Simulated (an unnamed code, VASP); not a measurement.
# Timings for Mg3I6: PBEsol and more

The system is a slab of composition Mg3I6.

Cell: 9 atoms, edges of 7.139, 7.139 and 25.220 Å, angles of 90°, 90° and 120°. Single points with forces and fields on a grid, run with the unnamed code. Settings: a 6×6×1 k mesh; no spin polarisation. Each run used 4 threads of an AMD EPYC 9R45 (Zen 5).

| Method | Basis | Gap (eV) | Largest force (eV/Å) | Wall time |
| --- | --- | --- | --- | --- |
| PBEsol | PAW (an earlier set), 420 eV | 3.59 | 0.070 | 16 s |
| r²SCAN+rVV10 | PAW (an earlier set), 500 eV | 4.24 | 0.047 | 77 s |

No cost ratio is given, since the runs differ in settings.

Another structure of this composition: 9 atoms, edges of 4.064, 4.064 and 56.300 Å, angles of 90°, 90° and 120°. Single point with forces, stress and fields on a grid, computed with VASP 6.6.1. Settings: plane waves to 520 eV with PAW (I, Mg); a 3×3×1 k mesh; no spin polarisation; HSE06 (PRECFOCK = Fast). Result: gap 4.86 eV, largest force 0.153 eV/Å.

HSE06 includes a first step with PBE.

Each step of the HSE06 run was launched with `mpirun -np 1 vasp_std > vasp.out`.

Times are wall-clock times, each measured once on a host shared with other jobs, which makes it rough. Other jobs may have used the GPU too. The unnamed code was a development build of December 2026, and later builds may differ in speed. Gaps lie between the cell's highest filled and lowest empty level on the k mesh. Results belong to these settings; their convergence is not shown here.
